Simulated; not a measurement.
# Timings for CH8AlAs: PBE, CCSD(T) and more

CH8AlAs has 11 atoms, and is taken here as neutral and with spin multiplicity 1. A run at the CCSD(T)/def2-TZVPP level (233 basis functions) took 99 s, on 4 threads of an Arm Neoverse V2. Every run below took under five minutes.

Neighbour distances: Al–As 2.44 Å, As–H 1.52 Å, Al–H 1.59 Å, C–H 1.09 to 1.10 Å. No bond of normal length joins AlAsH4 and CH4, which come within 2.49 Å. The geometry need not be a minimum. Single points, computed with an electronic-structure code. Each one ran with 4 threads of an Arm Neoverse V2.

| Method | Basis | Energy (hartree) | Correlation energy (hartree) | HOMO–LUMO gap (eV) | Wall time | Notes |
| --- | --- | --- | --- | --- | --- | --- |
| LDA | def2-TZVPP (233 functions) | −2516.44503 | – | – | 1.1 s |  |
| PBE-D4 | def2-TZVPP (233 functions) | −2520.69493 | – | – | 1.8 s |  |
| B97M-V | def2-TZVPP (233 functions) | −2520.77349 | – | – | 8.5 s |  |
| r²SCAN-D4 | def2-TZVPP (233 functions) | −2521.17207 | – | – | 3.9 s |  |
| HF | STO-3G (40 functions) | −2490.34382 | – | – | 0.10 s |  |
| B3LYP-D4 | def2-TZVPP (233 functions) | −2521.32760 | – | – | 2.4 s |  |
| PBE0-D4 | def2-TZVPP (233 functions) | −2520.79817 | – | 5.97 | 2.8 s |  |
| ωB97M-V | def2-TZVPP (233 functions) | −2521.04368 | – | – | 8.0 s |  |
| PBE-QIDH | def2-TZVPP (233 functions) | −2520.37760 | – | – | 4.8 s | 15 frozen orbitals |
| MP2 | def2-QZVPP (456 functions) | −2519.58046 | −0.86722 | – | 19 s | 15 frozen orbitals |
| RPA@PBE | def2-TZVPP (233 functions) | −2519.60443 | −0.99409 | – | 4.2 s | 15 frozen orbitals |
| CCSD(T) | def2-TZVPP (233 functions) | −2519.29240 | −0.63394 | – | 99 s | 15 frozen orbitals |

With matching settings and hardware, PBE-QIDH/def2-TZVPP took about 2.7 times as long as PBE-D4/def2-TZVPP, RPA@PBE/def2-TZVPP about 2.4 times and CCSD(T)/def2-TZVPP about 57 times. No ratio to PBE-D4/def2-TZVPP is drawn for MP2/def2-QZVPP, since the runs differ in settings.

The CCSD(T)/def2-TZVPP run was launched with `dft run in.yaml --threads 4 --pin off --events-out ev --progress --plain --max-ram 9574MiB`.

Times are wall-clock times, each measured once on a host shared with other jobs, which makes it rough. The times of the program are those of a development build of December 2026. Unless noted, its times include a search for a lower state from other starts. Results belong to these settings; their convergence is not shown here.
